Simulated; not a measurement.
# What PBEsol and HSE06 cost for Si54O108F

The system is a supercell of composition Si54O108F with a charge of −1 per cell. A run at the HSE06 level (163 atoms, 1×1×1 shifted k mesh) took 77 s, on one NVIDIA GB200 GPU and 8 threads of an Arm Neoverse V2.

Cell: 163 atoms, edges of 14.852, 14.852 and 10.886 Å, angles of 90°, 90° and 120°, 12.76 Å³ per atom. Single point with forces, populations and analysis of states, run with an electronic-structure code. Settings: plane waves to 420 eV with PAW; a 1×1×1 shifted k mesh; no spin polarisation; symmetry off. HSE06 took 77 s on one NVIDIA GB200 GPU and 8 threads of an Arm Neoverse V2. Result: gap 7.05 eV, largest force 0.372 eV/Å.

Starting cell: 163 atoms, edges of 14.852, 14.852 and 10.886 Å, angles of 90°, 90° and 120°, 12.76 Å³ per atom. Its atoms' positions may differ from those above. Relaxation of the atoms, computed with an electronic-structure code. Further output: populations. Settings: plane waves to 420 eV with PAW; a 1×1×1 shifted k mesh; no spin polarisation; symmetry off. PBEsol took 21 s on one NVIDIA GB200 GPU and 8 threads of an Arm Neoverse V2. Result: gap 5.09 eV.

The HSE06 run was launched with `dft run in.yaml --threads 8 --pin off --max-ram 118750MiB --runs-dir r --events-out ev --progress --plain --backend cuda --devices 0, --max-vram 170GiB`.

Each time is the wall time of a single run on a host shared with other jobs, which makes it rough. Other jobs may have used the GPU too. The times of the program are those of a development build of December 2026. Gaps lie between the cell's highest filled and lowest empty level on the k mesh. Results belong to these settings; their convergence is not shown here.
